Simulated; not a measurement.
# Timings for C5Ge2: PBE, CCSD(T) and more

C5Ge2 has 7 atoms, and is taken here as neutral and with spin multiplicity 1. A run at the CCSD(T)/def2-SVP level (134 basis functions) took 28 s, on 4 threads of an Arm Neoverse V1, building on an earlier run. Every run below took under a minute.

Neighbour distances: Ge–C 1.84 to 2.36 Å, C–C 1.29 to 1.47 Å. Single points, computed with an electronic-structure code. Settings: no search from other starts; started from an earlier run. Each one ran with 4 threads of an Arm Neoverse V1.

| Method | Basis | Energy (hartree) | Correlation energy (hartree) | HOMO–LUMO gap (eV) | Dipole (D) | Wall time | Notes |
| --- | --- | --- | --- | --- | --- | --- | --- |
| PBE-D4 | def2-TZVP (251 functions) | −4343.52297 | – | 1.83 | 2.66 | 3.8 s | also forces |
| r²SCAN-D4 | def2-TZVP (251 functions) | −4344.23406 | – | 2.02 | – | 7.5 s |  |
| B3LYP-D4 | def2-TZVP (251 functions) | −4344.46234 | – | 2.92 | – | 6.0 s |  |
| PBE0-D4 | def2-TZVP (251 functions) | −4343.60556 | – | 3.25 | – | 7.5 s |  |
| ωB97M-V | def2-TZVP (251 functions) | −4344.06789 | – | 6.86 | – | 16 s |  |
| CCSD(T) | def2-SVP (134 functions) | −4340.20796 | −1.11636 | – | – | 28 s | 23 frozen orbitals |

No ratio to PBE-D4/def2-TZVP is drawn for the higher levels, since the runs differ in settings.

The CCSD(T)/def2-SVP run was launched with `dft run in.yaml --threads 4 --pin off --events-out ev --progress --plain --max-ram 4787MiB`.

Times are wall-clock times, each measured once on a shared host, where other jobs can slow it. The times of the program are those of a development build of December 2026. The results hold for the settings shown, and need not be converged.
